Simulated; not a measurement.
# The cost of calculations on CH6O3Zr

CH6O3Zr (SMILES [CH3][Zr]([OH])([OH])[OH]) has 11 atoms, and is taken here as neutral and with spin multiplicity 3, which need not be its ground state. A run at the BCCD(T)/def2-TZVP level (200 basis functions) finished in 76 s, on one NVIDIA H100 GPU and 2 threads of an AMD EPYC 7R13 (Zen 3).

Neighbour distances: Zr–O 1.92 to 1.93 Å, Zr–C 2.23 Å, O–H 0.95 Å, C–H 1.10 Å. Single points, computed with an electronic-structure code. Settings: def2-TZVP (200 functions); unrestricted; core potential.

| Method | Energy (hartree) | Correlation energy (hartree) | Dipole (D) | Wall time | Hardware | Notes |
| --- | --- | --- | --- | --- | --- | --- |
| HF | −312.62718 | – | 2.87 | 1.9 min | 4 threads, Arm Neoverse V1 | also forces |
| BCCD(T) | −313.66205 | −1.03487 | – | 76 s | 1 × NVIDIA H100 + 2 threads, AMD EPYC 7R13 (Zen 3) | 8 frozen orbitals |

No ratio is drawn from the two times, since the runs differ in hardware and settings.

Another geometry was used too. Neighbour distances: Zr–O 1.92 Å, Zr–C 2.23 Å, O–H 0.96 Å, C–H 1.10 Å. Single point, run with an electronic-structure code. Settings: def2-TZVPD (251 functions); unrestricted; core potential. PBE0 took 3.1 min on 2 threads of an Intel Xeon Platinum 8488C (Sapphire Rapids). Result: energy −314.26292 hartree.

The BCCD(T)/def2-TZVP run was launched with `dft run in.yaml --threads 2 --pin off --events-out ev --progress --plain --max-ram 22528MiB --backend cuda --devices 0, --max-vram 18GiB`.

Times are wall-clock times, each measured once on a shared host, where other jobs can slow it. Other jobs may have used the GPU too. The program was a development build of December 2026, and later builds may differ in speed. Unless noted, its times include a search for a lower state from other starts. The results hold for the settings shown, and need not be converged.
